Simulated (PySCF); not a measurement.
# The cost of calculations on C2H5GeNO2

C2H5GeNO2 (SMILES C=[N][GeH2][C](=O)O) has 11 atoms, and is taken here as neutral and with spin multiplicity 1. An NMR calculation at the PBE0/pcSseg-1 level (151 basis functions) took 15 s in PySCF, on 1 thread of an Arm Neoverse V2. Every run below took under five minutes.

Neighbour distances include: Ge–N 1.85 Å, Ge–C 2.00 Å, C–O 1.20 to 1.34 Å, C–N 1.27 Å. NMR calculations, computed with PySCF 2.14.0 (with in-house routines). Settings: density fitting. Each run used 1 thread of an Arm Neoverse V2.

| Method | Basis | Mean C shielding (ppm) | Mean H shielding (ppm) | HOMO–LUMO gap (eV) | Wall time | Notes |
| --- | --- | --- | --- | --- | --- | --- |
| PBE0 | pcSseg-1 (151 functions) | 0.3 | 24.31 | 6.14 | 15 s | also field gradients |
| ωB97X-D | pcSseg-2 (313 functions) | −7.1 | 24.37 | 9.80 | 65 s |  |

No cost ratio is given, since the runs differ in settings.

Times are wall-clock times, each measured once on a shared host, where other jobs can slow it. Results belong to these settings; their convergence is not shown here.
